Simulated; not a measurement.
# How long does r²SCAN take for CHGaPZn?

CHGaPZn has 5 atoms, and is taken here as neutral and with spin multiplicity 2. A run at the r²SCAN-D4/def2-SVP level (100 basis functions) finished in 4.8 s, on 2 threads of an Intel Xeon Platinum 8259CL (Cascade Lake).

Neighbour distances include: Ga–P 2.65 Å, Zn–P 2.81 Å, Ga–C 2.17 Å, Zn–C 1.99 Å. Single points, run with an electronic-structure code. Settings: unrestricted. Each one ran with 2 threads of an Intel Xeon Platinum 8259CL (Cascade Lake).

| Method | Basis | Energy (hartree) | Wall time | Notes |
| --- | --- | --- | --- | --- |
| r²SCAN-D4 | def2-SVP (100 functions) | −4083.52595 | 4.8 s | no search from other starts |
| HF | STO-3G (51 functions) | −4033.22136 | 50 s |  |

No ratio is drawn from the two times, since the runs differ in settings. ⟨S²⟩ of the unrestricted determinant reaches 4.19, against 0.75 for a pure spin state.

The r²SCAN-D4/def2-SVP run was launched with `dft run input.yaml --threads 2 --pin off --max-ram 4350MiB --events-out events.jsonl --progress --plain --runs-dir runs`.

Each time is the wall time of a single run on a shared host, where other jobs can slow it. The times of the program are those of a development build of December 2026. Unless noted, its times include a search for a lower state from other starts. Results belong to these settings; their convergence is not shown here.
